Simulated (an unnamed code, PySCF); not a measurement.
# The cost of calculations on C4H5N3

C4H5N3 (SMILES C=Cc1ncn[nH]1) has 12 atoms, and is taken here as neutral and with spin multiplicity 1.

Neighbour distances include: N–N 1.34 Å, C–N 1.31 to 1.36 Å, C–C 1.33 to 1.44 Å, N–H 1.01 Å. Single points, computed with the unnamed code. Hardware for each run: 2 threads of an AMD EPYC 7R43 (Zen 3).

| Method | Basis | Energy (hartree) | Wall time | Notes |
| --- | --- | --- | --- | --- |
| r²SCAN-D4 | def2-SVP (123 functions) | −319.24179 | 2.0 s | no search from other starts |
| HF | STO-3G (40 functions) | −313.67885 | 0.32 s |  |

No cost ratio is given, since the runs differ in settings.

Neighbour distances include: N–N 1.34 Å, C–N 1.31 to 1.36 Å, C–C 1.33 to 1.44 Å, N–H 1.01 Å. NMR calculation with field gradients and fields on a grid, run with PySCF 2.14.0 (with in-house routines). Settings: pcSseg-1 (144 functions); density fitting; PBE0. Result: mean C shielding 43.7 ppm, mean H shielding 24.24 ppm, HOMO–LUMO gap 5.88 eV.

The r²SCAN-D4/def2-SVP run was launched with `dft run input.yaml --threads 2 --pin off --max-ram 4350MiB --events-out events.jsonl --progress --plain --runs-dir runs`.

Times are wall-clock times, each measured once on a shared host, where other jobs can slow it. The times of the unnamed code are those of a development build of December 2026. Unless noted, its times include a search for a lower state from other starts. The results hold for the settings shown, and need not be converged.
